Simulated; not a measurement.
# C5H6S2: results and run times by method

C5H6S2 (SMILES Cc1ccsc1S) has 13 atoms, and is taken here as neutral and with spin multiplicity 1. A run at the CCSD(T)/def2-SVP level (136 basis functions) took 23 s, on 4 threads of an Arm Neoverse V1. Every run below took under a minute.

Neighbour distances: C–S 1.71 to 1.76 Å, C–C 1.37 to 1.49 Å, S–H 1.35 Å, C–H 1.09 to 1.10 Å. Single points, run with an electronic-structure code. Each one ran with 4 threads of an Arm Neoverse V1.
- PBE0 (def2-SVPD, 202 functions; also forces): 6.0 s; energy −989.63970 hartree, HOMO–LUMO gap 6.06 eV, dipole 1.79 D
- MP2 (def2-TZVPP, 323 functions; 15 frozen orbitals): 11 s; energy −989.13251 hartree, correlation energy −1.16346 hartree
- CCSD(T) (def2-SVP, 136 functions; 15 frozen orbitals): 23 s; energy −988.50770 hartree, correlation energy −1.02973 hartree

No ratio to PBE0/def2-SVPD is drawn for MP2/def2-TZVPP or CCSD(T)/def2-SVP, since the runs differ in settings.

Another geometry was used too. Neighbour distances: C–S 1.72 to 1.76 Å, C–C 1.35 to 1.49 Å, S–H 1.33 Å, C–H 1.07 to 1.09 Å. Single point, run with an electronic-structure code. Settings: def2-SVP (136 functions); no search from other starts. r²SCAN-D4 took 2.0 s on 4 threads of an Arm Neoverse V1. Result: energy −989.95753 hartree.

The CCSD(T)/def2-SVP run was launched with `dft run input.yaml --threads 4 --pin off --max-ram 7830MiB --events-out events.jsonl --progress --plain --runs-dir runs`.

Each time is the wall time of a single run on a host shared with other jobs, which makes it rough. The program was a development build of December 2026, and later builds may differ in speed. Unless noted, its times include a search for a lower state from other starts. Results belong to these settings; their convergence is not shown here.
